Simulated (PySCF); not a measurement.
# CHF3Si: results and run times by method

CHF3Si (SMILES F[Si](F)C=[F+]) has 6 atoms, and is taken here with a charge of +1 and with spin multiplicity 2. A run at the PBE0-D3(BJ)/def2-TZVP level (167 basis functions) needed 12 s in PySCF, on 1 thread of an Arm Neoverse N1.

Neighbour distances: Si–F 1.56 Å, Si–C 1.80 Å, C–F 1.28 Å, C–H 1.10 Å. Single points, run with PySCF 2.14.0 (with in-house routines). Settings: unrestricted; density fitting. Each one ran with 1 thread of an Arm Neoverse N1.

| Method | Basis | Energy (hartree) | Wall time |
| --- | --- | --- | --- |
| BP86-D3(BJ) | 6-311+G** (124 functions) | −627.57082 | 9.9 s |
| M06-L | def2-TZVP (167 functions) | −627.55243 | 34 s |
| PBE0-D3(BJ) | def2-TZVP (167 functions) | −627.16274 | 12 s |
| ωB97X-D3(BJ) | def2-TZVP (167 functions) | −627.65734 | 16 s |

No ratio to BP86-D3(BJ)/6-311+G** is drawn for M06-L/def2-TZVP, PBE0-D3(BJ)/def2-TZVP or ωB97X-D3(BJ)/def2-TZVP, since the runs differ in settings.

Times are wall-clock times, each measured once on a host shared with other jobs, which makes it rough. The results hold for the settings shown, and need not be converged.
